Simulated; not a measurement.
# SrSn2As2: results and run times by method

The system is a crystal of composition SrSn2As2. A run at the HSE06 level (5 atoms, 4×4×4 k mesh) took 2.4 min, on 4 threads of an Arm Neoverse V1. Every run below took under five minutes.

Cell: 5 atoms, space group R-3m, edges of 9.303 Å, angles of 26.4°, 27.98 Å³ per atom. Single points with forces and stress, computed with an electronic-structure code. Settings: no spin polarisation.

| Method | Basis | k mesh | Gap (eV) | Pressure (GPa) | Largest force (eV/Å) | Wall time | Hardware | Notes |
| --- | --- | --- | --- | --- | --- | --- | --- | --- |
| PBE | PAW, 420 eV | 6×6×6 | 0.13 | 1.1 | 0.119 | 4.7 s | 4 threads, Arm Neoverse V1 | also fields on a grid |
| r²SCAN | PAW, 500 eV | 8×8×8 | 0.01 | 0.1 | 0.005 | 16 s | 4 threads, Arm Neoverse V1 | also bands on a path |
| HSE06 | PAW, 420 eV | 4×4×4 | 0.02 | −0.2 | 0.198 | 2.4 min | 4 threads, Arm Neoverse V1 | also bands on a path and fields on a grid |
| HSE06 | PAW, 420 eV | 4×4×4 | 0.02 | −0.2 | 0.198 | 46 s | 1 × NVIDIA H100 + 2 threads, AMD EPYC 7R13 (Zen 3) | also bands on a path |

No ratio to PBE is drawn for r²SCAN, HSE06 (CPU) or HSE06 (GPU), since the runs differ in hardware or settings.

Starting cell: 5 atoms, space group R-3m, edges of 9.392 Å, angles of 26.3°, 28.70 Å³ per atom. Relaxations of cell and atoms, computed with an electronic-structure code. Further output: fields on a grid. Settings: a 6×6×6 k mesh; no spin polarisation. Each one ran with 4 threads of an Intel Xeon at 2.7 GHz.

| Method | Basis | Relaxed volume (Å³/atom) | Gap (eV) | Wall time |
| --- | --- | --- | --- | --- |
| LDA | PAW, 420 eV | 26.24 | 0.09 | 29 s |
| r²SCAN | PAW, 500 eV | 27.98 | none | 58 s |

No cost ratio is given, since the runs differ in settings.

The HSE06 (CPU) run was launched with `dft run input.yaml --threads 4 --pin off --max-ram 4608MiB --backend cpu --events-out ev --progress --plain --runs-dir out`.

Each time is the wall time of a single run on a host shared with other jobs, which makes it rough. Other jobs may have used the GPU too. The times of the program are those of a development build of December 2026. Gaps are read on the k mesh, which can miss the band edges. The results hold for the settings shown, and need not be converged.
